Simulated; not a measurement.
# What PBE and r²SCAN cost for Sn3Se2

The system is a crystal of composition Sn3Se2. A run at the r²SCAN level (10 atoms, 8×8×4 k mesh) took 2.5 min, on 1 thread of an Arm Neoverse V1. Every run below took under five minutes.

Cell: 10 atoms, space group P4/nmm, edges of 4.282, 4.282 and 15.564 Å, angles of 90°, 28.54 Å³ per atom. Single points with forces and stress, run with an electronic-structure code. Settings: no spin polarisation. Hardware for each run: 1 thread of an Arm Neoverse V1.
- PBE (plane waves to 420 eV with PAW; 6×6×2 mesh): 28 s; no gap, pressure 0.0 GPa, largest force 0.033 eV/Å
- r²SCAN (plane waves to 500 eV with PAW; 8×8×4 mesh): 2.5 min; no gap, pressure −1.0 GPa, largest force 0.237 eV/Å

No cost ratio is given, since the runs differ in settings.

The r²SCAN run was launched with `dft run input.yaml --threads 1 --pin off --max-ram 2560MiB --backend cpu --events-out ev --progress --plain --runs-dir out`.

Times are wall-clock times, each measured once on a shared host, where other jobs can slow it. The program was a development build of December 2026, and later builds may differ in speed. The results hold for the settings shown, and need not be converged.
